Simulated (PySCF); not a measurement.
# How long does B3LYP take for C2H5Br?

C2H5Br has 8 atoms, and is taken here with a charge of −1 and with spin multiplicity 2. A run at the B3LYP-D3(BJ)/ma-def2-TZVP level (152 basis functions) took 9.4 s in PySCF, on 1 thread of an Arm Neoverse V1.

Neighbour distances: C–Br 1.95 Å, C–C 1.51 Å, C–H 1.10 Å. Single points, computed with PySCF 2.14.0 (with in-house routines). Settings: ma-def2-TZVP (152 functions); unrestricted; density fitting. Each run used 1 thread of an Arm Neoverse V1.
- HF: 2.7 s; energy −2651.04788 hartree
- B3LYP-D3(BJ): 9.4 s; energy −2653.42636 hartree
- BHandHLYP: 8.1 s; energy −2653.31267 hartree
- PBE0-D3(BJ): 7.9 s; energy −2652.98782 hartree

No ratio to HF is drawn for B3LYP-D3(BJ), BHandHLYP or PBE0-D3(BJ), because of a very short run. The highest filled level lies above zero in at least one run, where the extra charge is then held only by the finite basis.

Each time is the wall time of a single run on a host shared with other jobs, which makes it rough. Results belong to these settings; their convergence is not shown here.
